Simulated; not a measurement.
# C4H6BrN: results and run times by method

C4H6BrN (SMILES CC(C#N)CBr) has 12 atoms, and is taken here as neutral and with spin multiplicity 1. A run at the CCSD(T)/def2-SVP level (132 basis functions) needed 41 s, on 2 threads of an Intel Xeon at 2.7 GHz.

Neighbour distances: C–Br 1.96 Å, C–N 1.17 Å, C–C 1.47 to 1.54 Å, C–H 1.10 to 1.11 Å. Single points, computed with an electronic-structure code. Each run used 2 threads of an Intel Xeon at 2.7 GHz.

| Method | Basis | Energy (hartree) | Correlation energy (hartree) | Wall time | Notes |
| --- | --- | --- | --- | --- | --- |
| MP2 | def2-TZVPP (287 functions) | −2783.03569 | −1.13497 | 22 s | 14 frozen orbitals |
| CCSD(T) | def2-SVP (132 functions) | −2782.36186 | −1.01304 | 41 s | 14 frozen orbitals |

No ratio is drawn from the two times, since the runs differ in settings.

Another geometry was used too. Neighbour distances: C–Br 1.95 Å, C–N 1.14 Å, C–C 1.45 to 1.53 Å, C–H 1.09 to 1.10 Å. Single point, computed with an electronic-structure code. Settings: def2-SVP (132 functions); no search from other starts. r²SCAN-D4 took 3.9 s on 2 threads of an Intel Xeon at 2.7 GHz. Result: energy −2784.32512 hartree, HOMO–LUMO gap 5.90 eV.

The CCSD(T)/def2-SVP run was launched with `dft run input.yaml --threads 2 --pin off --max-ram 5220MiB --events-out events.jsonl --progress --plain --runs-dir runs`.

Each time is the wall time of a single run on a host shared with other jobs, which makes it rough. The program was a development build of December 2026, and later builds may differ in speed. Unless noted, its times include a search for a lower state from other starts. Results belong to these settings; their convergence is not shown here.
